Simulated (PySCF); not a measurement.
# C5H8O2: results and run times by method

C5H8O2 (SMILES C=C(OC)C(C)=O) has 15 atoms, and is taken here as neutral and with spin multiplicity 1. An NMR calculation at the PBE0/pcSseg-1 level (159 basis functions) finished in 45 s in PySCF, on 1 thread of an Intel Xeon at 2.5 GHz.

Neighbour distances: C–O 1.21 to 1.40 Å, C–C 1.34 to 1.51 Å, C–H 1.09 to 1.10 Å. TDDFT calculation with polarisability, run with PySCF 2.14.0 (with in-house routines). Settings: def2-SVPD (210 functions); density fitting; continuum solvent, dichloromethane. ωB97X-D (6 singlets) took 86 s on 1 thread of an Intel Xeon at 2.5 GHz. Result: lowest singlet excitation 4.15 eV, HOMO–LUMO gap 9.17 eV.

The geometry is the same as above. NMR calculation, computed with PySCF 2.14.0 (with in-house routines). Settings: pcSseg-1 (159 functions); density fitting; continuum solvent, dimethylsulfoxide. PBE0 took 45 s on 1 thread of an Intel Xeon at 2.5 GHz. Result: mean C shielding 75.3 ppm, mean H shielding 27.69 ppm, HOMO–LUMO gap 5.57 eV.

Each time is the wall time of a single run on a shared host, where other jobs can slow it. Results belong to these settings; their convergence is not shown here.
